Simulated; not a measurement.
# What HF and r²SCAN cost for MgSnOBrF

MgSnOBrF (SMILES [F][Mg][O][Sn][Br]) has 5 atoms, and is taken here as neutral and with spin multiplicity 1. A run at the r²SCAN-D4/def2-SVP level (104 basis functions) needed 2.1 s, on 2 threads of an Arm Neoverse V2. Every run below took under ten seconds.

Neighbour distances: Sn–Br 2.51 Å, Sn–O 1.99 Å, Mg–F 1.72 Å, Mg–O 1.75 Å. Single points, computed with an electronic-structure code. Hardware for each run: 2 threads of an Arm Neoverse V2.
- r²SCAN-D4 (def2-SVP, 104 functions; no search from other starts; core potential): 2.1 s; energy −3163.22349 hartree
- HF (STO-3G, 64 functions): 0.59 s; energy −8877.04921 hartree

No ratio is drawn from the two times, since the runs differ in settings.

The r²SCAN-D4/def2-SVP run was launched with `dft run input.yaml --threads 2 --pin off --max-ram 4350MiB --events-out events.jsonl --progress --plain --runs-dir runs`.

Times are wall-clock times, each measured once on a host shared with other jobs, which makes it rough. The program was a development build of December 2026, and later builds may differ in speed. Unless noted, its times include a search for a lower state from other starts. The results hold for the settings shown, and need not be converged.
